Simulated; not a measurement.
What LDA and CCSD(T) cost for Al2Cl4F2

Al2Cl4F2 (SMILES [F][Al-]1([Cl])[Cl+][Al-]([F])([Cl])[Cl+]1) has 8 atoms, and is taken here as neutral and with spin multiplicity 1. A run at the CCSD(T)/def2-SVP level (136 basis functions) needed 17 s, on 4 threads of an Arm Neoverse V1. Every run below took under a minute.

Neighbour distances: Al–Cl 2.07 to 2.26 Å, Al–F 1.64 Å. Single points, run with an electronic-structure code. Each run used 4 threads of an Arm Neoverse V1.

Method     Basis                       Energy (hartree)  Correlation energy (hartree)  HOMO–LUMO gap (eV)  Wall time  Notes
LDA        def2-TZVPP (314 functions)  −2516.70288       –                             6.30                3.5 s
revPBE-D4  def2-TZVPP (314 functions)  −2525.49349       –                             6.60                5.5 s
B97M-V     def2-TZVPP (314 functions)  −2525.33894       –                             7.32                19 s
r²SCAN-D4  def2-TZVPP (314 functions)  −2525.76020       –                             7.37                12 s       also forces
HSE06-D4   def2-TZVPP (314 functions)  −2524.93705       –                             8.05                14 s
PBE0-D4    def2-TZVPP (314 functions)  −2524.98793       –                             8.82                13 s
ωB97X-V    def2-TZVPP (314 functions)  −2525.58214       –                             13.32               22 s
B2PLYP     def2-TZVPP (314 functions)  −2525.15471       –                             –                   15 s       32 frozen orbitals
MP2        def2-TZVPP (314 functions)  −2522.77467       −1.40111                      –                   10 s       32 frozen orbitals
RPA@PBE    def2-TZVPP (314 functions)  −2523.47431       −2.19907                      –                   12 s       32 frozen orbitals
CCSD(T)    def2-SVP (136 functions)    −2521.40553       −1.09012                      –                   17 s       32 frozen orbitals

On like hardware and at like settings, B2PLYP/def2-TZVPP took about 4.1 times as long as LDA/def2-TZVPP, MP2/def2-TZVPP about 2.9 times and RPA@PBE/def2-TZVPP about 3.3 times. No ratio to LDA/def2-TZVPP is drawn for r²SCAN-D4/def2-TZVPP or CCSD(T)/def2-SVP, since the runs differ in settings.

The CCSD(T)/def2-SVP run was launched with:
    dft run in.yaml --threads 4 --pin off --events-out ev --progress --plain --max-ram 11315MiB

Each time is the wall time of a single run on a shared host, where other jobs can slow it. The program was a development build of December 2026, and later builds may differ in speed. Unless noted, its times include a search for a lower state from other starts. The results hold for the settings shown, and need not be converged.
